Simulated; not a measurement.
# The cost of calculations on GeNSOCl

GeNSOCl (SMILES O=NCl.[S+]#[Ge-]) has 5 atoms, and is taken here as neutral and with spin multiplicity 1. A run at the CCSD(T)/def2-SVPD level (135 basis functions) finished in 88 s, on 1 thread of an Intel Xeon at 2.5 GHz (Skylake/Cascade Lake).

Neighbour distances: Ge–S 2.04 Å, N–Cl 1.80 Å, N–O 1.16 Å. No bond of normal length joins NOCl and GeS, which come within 2.82 Å. Single points, run with an electronic-structure code. Settings: def2-SVPD (135 functions). Each run used 1 thread of an Intel Xeon at 2.5 GHz (Skylake/Cascade Lake).

| Method | Energy (hartree) | Correlation energy (hartree) | Wall time | Notes |
| --- | --- | --- | --- | --- |
| BLYP-D3(BJ) | −3064.77734 | – | 7.2 s |  |
| B97M-V | −3064.05282 | – | 17 s |  |
| B3LYP-D4 | −3064.78350 | – | 11 s |  |
| BHLYP-D3(BJ)-ATM | −3064.59409 | – | 11 s |  |
| ωB97M-V | −3064.51472 | – | 34 s |  |
| B2PLYP | −3063.94415 | – | 22 s | 21 frozen orbitals |
| CCSD(T) | −3061.92466 | −0.93042 | 88 s | 21 frozen orbitals |

On like hardware and at like settings, B97M-V took about 2.3 times as long as BLYP-D3(BJ), ωB97M-V about 4.8 times and B2PLYP about 3.0 times. No ratio to BLYP-D3(BJ) is drawn for CCSD(T), since the runs differ in settings.

The CCSD(T) run was launched with `dft run in.yaml --threads 1 --pin off --max-ram 2610MiB --events-out events.jsonl --progress --plain --runs-dir runs`.

Times are wall-clock times, each measured once on a shared host, where other jobs can slow it. The times of the program are those of a development build of December 2026. Unless noted, its times include a search for a lower state from other starts. The results hold for the settings shown, and need not be converged.
